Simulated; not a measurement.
# C4H7ClSi at 2 levels of theory: results, times and hardware

C4H7ClSi (SMILES C#CC(Cl)[SiH2]C) has 13 atoms, and is taken here as neutral and with spin multiplicity 1. A run at the r²SCAN-D4/def2-SVP level (127 basis functions) took 1.4 s, on 2 threads of an Intel Xeon 6975P-C (Granite Rapids). Every run below took under ten seconds.

Neighbour distances include: C–Cl 1.81 Å, Si–C 1.90 to 1.93 Å, C–C 1.20 to 1.43 Å, Si–H 1.46 to 1.47 Å. Single points, run with an electronic-structure code. Each run used 2 threads of an Intel Xeon 6975P-C (Granite Rapids).

| Method | Basis | Energy (hartree) | HOMO–LUMO gap (eV) | Wall time | Notes |
| --- | --- | --- | --- | --- | --- |
| r²SCAN-D4 | def2-SVP (127 functions) | −905.75557 | 5.47 | 1.4 s | no search from other starts |
| HF | STO-3G (45 functions) | −893.81852 | – | 0.20 s |  |

No cost ratio is given, since the runs differ in settings.

The r²SCAN-D4/def2-SVP run was launched with `dft run input.yaml --threads 2 --pin off --max-ram 5220MiB --events-out events.jsonl --progress --plain --runs-dir runs`.

Times are wall-clock times, each measured once on a shared host, where other jobs can slow it. The times of the program are those of a development build of December 2026. Unless noted, its times include a search for a lower state from other starts. The results hold for the settings shown, and need not be converged.
